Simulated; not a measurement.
# C5H6GeN2 at 2 levels of theory: results, times and hardware

C5H6GeN2 (SMILES C=[CH][GeH2][CH](C#N)C#N) has 14 atoms, and is taken here as neutral and with spin multiplicity 1. A run at the r²SCAN-D4/def2-SVP level (160 basis functions) finished in 2.5 s, on 4 threads of an Arm Neoverse V1. Every run below took under ten seconds.

Neighbour distances include: Ge–C 1.95 to 2.04 Å, C–N 1.14 Å, C–C 1.32 to 1.43 Å, Ge–H 1.50 to 1.51 Å. Single points, computed with an electronic-structure code. Each run used 4 threads of an Arm Neoverse V1.
- r²SCAN-D4 (def2-SVP, 160 functions; no search from other starts): 2.5 s; energy −2379.89879 hartree
- HF (STO-3G, 59 functions): 0.30 s; energy −2349.69288 hartree

No ratio is drawn from the two times, since the runs differ in settings.

The r²SCAN-D4/def2-SVP run was launched with `dft run input.yaml --threads 4 --pin off --max-ram 7830MiB --events-out events.jsonl --progress --plain --runs-dir runs`.

Times are wall-clock times, each measured once on a host shared with other jobs, which makes it rough. The program was a development build of December 2026, and later builds may differ in speed. Unless noted, its times include a search for a lower state from other starts. Results belong to these settings; their convergence is not shown here.
